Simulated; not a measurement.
# C14H18 at 7 levels of theory: results, times and hardware

C14H18 (SMILES CC(C)(C)C#CC#CC#CC(C)(C)C) has 32 atoms, and is taken here as neutral and with spin multiplicity 1. A run at the MP2/def2-SVP level (286 basis functions) needed 13 s, on 4 threads of an Arm Neoverse V2, building on an earlier run.

Neighbour distances: C–C 1.24 to 1.55 Å, C–H 1.11 Å. Single points, run with an electronic-structure code. Settings: no search from other starts. Each run used 4 threads of an Arm Neoverse V2.

| Method | Basis | Energy (hartree) | Correlation energy (hartree) | HOMO–LUMO gap (eV) | Wall time | Notes |
| --- | --- | --- | --- | --- | --- | --- |
| PBE-D4 | def2-TZVP (542 functions) | −543.65469 | – | 3.36 | 14 s | started from an earlier run; also forces |
| r²SCAN-D4 | def2-TZVP (542 functions) | −544.03708 | – | 3.62 | 20 s | started from an earlier run |
| HF | def2-mTZVP (320 functions) | −540.59690 | – | – | 12 s | also forces |
| B3LYP-D4 | 6-31G (162 functions) | −544.09912 | – | 4.89 | 3.9 s |  |
| PBE0-D4 | def2-TZVP (542 functions) | −543.70783 | – | 5.09 | 26 s | started from an earlier run |
| r²SCANh-D4 | def2-TZVP (542 functions) | −544.01012 | – | 4.27 | 35 s | started from an earlier run |
| MP2 | def2-SVP (286 functions) | −541.98926 | −1.91650 | – | 13 s | 14 frozen orbitals; started from an earlier run |

No ratio to PBE-D4/def2-TZVP is drawn for the higher levels, since the runs differ in settings.

The MP2/def2-SVP run was launched with `dft run in.yaml --threads 4 --pin off --events-out ev --progress --plain --max-ram 6963MiB`.

Times are wall-clock times, each measured once on a host shared with other jobs, which makes it rough. The program was a development build of December 2026, and later builds may differ in speed. The results hold for the settings shown, and need not be converged.
